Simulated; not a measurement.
How long does CCSD(T) take for C3H12BNSi?

C3H12BNSi (SMILES BN(C)[SiH](C)C) has 18 atoms, and is taken here as neutral and with spin multiplicity 1. A run at the CCSD(T)/def2-SVP level (148 basis functions) needed 24 s, on 4 threads of an Arm Neoverse V2.

Neighbour distances include: Si–N 1.76 Å, Si–C 1.86 to 1.87 Å, C–N 1.46 Å, B–N 1.39 Å. Single points, computed with an electronic-structure code. Hardware for each run: 4 threads of an Arm Neoverse V2.

Method     Basis                       Energy (hartree)  Correlation energy (hartree)  HOMO–LUMO gap (eV)  Dipole (D)  Wall time  Notes
LDA        def2-TZVPP (365 functions)  −487.72258        –                             5.47                –           2.3 s
BLYP-D4    def2-TZVPP (365 functions)  −490.70260        –                             5.56                –           3.9 s
B97M-V     def2-TZVPP (365 functions)  −490.72564        –                             6.09                –           17 s
r²SCAN-D4  def2-TZVPP (365 functions)  −490.64235        –                             6.13                1.55        8.5 s      also forces
HSE06-D4   def2-TZVPP (365 functions)  −490.40690        –                             6.94                –           6.5 s
LC-ωPBE    def2-TZVPP (365 functions)  −490.57629        –                             12.62               –           5.0 s
PBE0-D4    def2-TZVPP (365 functions)  −490.42738        –                             7.72                –           6.0 s
PBE-QIDH   def2-TZVPP (365 functions)  −490.30730        –                             –                   –           12 s       10 frozen orbitals
MP2        def2-TZVPP (365 functions)  −489.79318        −0.97560                      –                   –           8.0 s      10 frozen orbitals
RPA@PBE    def2-TZVPP (365 functions)  −490.43703        −1.68403                      –                   –           12 s       10 frozen orbitals
CCSD(T)    def2-SVP (148 functions)    −489.38923        −0.89907                      –                   –           24 s       10 frozen orbitals

On like hardware and at like settings, PBE-QIDH/def2-TZVPP took about 5.0 times as long as LDA/def2-TZVPP, MP2/def2-TZVPP about 3.5 times and RPA@PBE/def2-TZVPP about 5.0 times. No ratio to LDA/def2-TZVPP is drawn for r²SCAN-D4/def2-TZVPP or CCSD(T)/def2-SVP, since the runs differ in settings.

The CCSD(T)/def2-SVP run was launched with:
    dft run in.yaml --threads 4 --pin off --events-out ev --progress --plain --max-ram 11315MiB

Times are wall-clock times, each measured once on a host shared with other jobs, which makes it rough. The times of the program are those of a development build of December 2026. Unless noted, its times include a search for a lower state from other starts. The results hold for the settings shown, and need not be converged.
